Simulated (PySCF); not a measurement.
# How long does PBE0 take for C6H15PSi?

C6H15PSi (SMILES C=C(C)P(CC)C[SiH3]) has 23 atoms, and is taken here as neutral and with spin multiplicity 1. An NMR calculation at the PBE0/pcSseg-1 level (225 basis functions) needed 45 s in PySCF, on 1 thread of an Arm Neoverse V2. Every run below took under a minute.

Neighbour distances include: C–P 1.85 to 1.86 Å, Si–C 1.89 Å, C–C 1.34 to 1.52 Å, Si–H 1.49 to 1.50 Å. NMR calculations, run with PySCF 2.14.0 (with in-house routines). Settings: pcSseg-1 (225 functions); density fitting. Each one ran with 1 thread of an Arm Neoverse V2.
- PBE: 58 s; mean C shielding 120.8 ppm, mean H shielding 28.73 ppm, HOMO–LUMO gap 4.25 eV
- PBE0 (continuum solvent, methanol): 45 s; mean C shielding 125.8 ppm, mean H shielding 28.77 ppm, HOMO–LUMO gap 6.53 eV

No cost ratio is given, since the runs differ in settings.

Each time is the wall time of a single run on a shared host, where other jobs can slow it. Results belong to these settings; their convergence is not shown here.
